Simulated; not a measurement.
# Timings for C3H11NTi: BLYP, CCSD(T) and more

C3H11NTi (SMILES [CH3][Ti]([CH3])([CH3])[NH2]) has 16 atoms, and is taken here as neutral and with spin multiplicity 1. A run at the CCSD(T)/def2-SVP level (142 basis functions) took 9.5 s, on 4 threads of an Intel Xeon 6975P-C (Granite Rapids).

Neighbour distances: Ti–N 1.88 Å, Ti–C 2.07 Å, N–H 1.01 Å, C–H 1.09 to 1.10 Å. Single points, run with an electronic-structure code. Hardware for each run: 4 threads of an Intel Xeon 6975P-C (Granite Rapids).

| Method | Basis | Energy (hartree) | Correlation energy (hartree) | HOMO–LUMO gap (eV) | Dipole (D) | Wall time | Notes |
| --- | --- | --- | --- | --- | --- | --- | --- |
| BLYP-D4 | def2-TZVPP (342 functions) | −1025.20899 | – | 3.24 | – | 2.6 s |  |
| revPBE-D4 | def2-TZVPP (342 functions) | −1025.13069 | – | 3.28 | – | 2.4 s |  |
| B97M-V | def2-TZVPP (342 functions) | −1025.02699 | – | 3.91 | – | 8.0 s |  |
| r²SCAN-D4 | def2-TZVPP (342 functions) | −1025.11430 | – | 3.77 | 1.29 | 4.7 s | also forces |
| HSE06-D4 | def2-TZVPP (342 functions) | −1024.80474 | – | 5.11 | – | 3.9 s |  |
| PBE0-D4 | def2-TZVPP (342 functions) | −1024.82461 | – | 5.91 | – | 3.4 s |  |
| r²SCANh-D4 | def2-TZVPP (342 functions) | −1025.08984 | – | 4.76 | – | 5.5 s |  |
| PBE-QIDH | def2-TZVPP (342 functions) | −1024.67274 | – | – | – | 8.0 s | 9 frozen orbitals |
| MP2 | def2-TZVPP (342 functions) | −1024.12374 | −1.20226 | – | – | 5.5 s | 9 frozen orbitals |
| RPA@PBE | def2-TZVPP (342 functions) | −1024.80512 | −1.97797 | – | – | 9.0 s | 9 frozen orbitals |
| CCSD(T) | def2-SVP (142 functions) | −1023.62507 | −1.02905 | – | – | 9.5 s | 9 frozen orbitals |

With matching settings and hardware, PBE-QIDH/def2-TZVPP took about 3.0 times as long as BLYP-D4/def2-TZVPP, MP2/def2-TZVPP about 2.1 times and RPA@PBE/def2-TZVPP about 3.4 times. No ratio to BLYP-D4/def2-TZVPP is drawn for r²SCAN-D4/def2-TZVPP or CCSD(T)/def2-SVP, since the runs differ in settings.

The CCSD(T)/def2-SVP run was launched with `dft run in.yaml --threads 4 --pin off --events-out ev --progress --plain --max-ram 11315MiB`.

Each time is the wall time of a single run on a shared host, where other jobs can slow it. The times of the program are those of a development build of December 2026. Unless noted, its times include a search for a lower state from other starts. Results belong to these settings; their convergence is not shown here.
